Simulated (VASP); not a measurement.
# Timings for MgO2: PBE, HSE06 and more

The system is a crystal of composition MgO2. A run at the HSE06 level (6 atoms, 5×5×5 k mesh) finished in 60 min in VASP, with 1 MPI rank on an Intel Xeon.

Starting cell: 6 atoms, space group I4/mcm, edges of 4.087 Å, angles of 113.7°, 113.7° and 101.4°, 8.63 Å³ per atom. Relaxations of cell and atoms, computed with VASP 6.6.1. Settings: a 6×6×6 k mesh; no spin polarisation. Each one ran with 1 MPI rank on an AMD EPYC (Zen 5).

| Method | Basis | Relaxed volume (Å³/atom) | Gap (eV) | Wall time |
| --- | --- | --- | --- | --- |
| PBE | PAW (Mg, O), 600 eV | 8.87 | 2.69 | 1.8 min |
| r²SCAN | PAW (Mg, O), 660 eV | 8.50 | 3.51 | 8.4 min |

No cost ratio is given, since the runs differ in settings. The time of r²SCAN includes a first relaxation with PBE, which took 1.8 min.

Another cell: 6 atoms, space group I4/mcm, edges of 3.681 Å, angles of 114.3°, 114.3° and 100.2°, 6.28 Å³ per atom. Single point with forces and stress, run with VASP 6.6.1. Settings: plane waves to 520 eV with PAW (Mg, O); a 5×5×5 k mesh; no spin polarisation. HSE06 took 60 min with 1 MPI rank on an Intel Xeon. Result: gap 6.84 eV, pressure 95.3 GPa, largest force 0.313 eV/Å.

The time of HSE06 includes a first step with PBE, which took 12 s.

Each step of the HSE06 run was launched with `mpirun -np 1 vasp_std > vasp.out`.

Each time is the wall time of a single run on a host shared with other jobs, which makes it rough. Gaps are read on the k mesh, which can miss the band edges. Results belong to these settings; their convergence is not shown here.
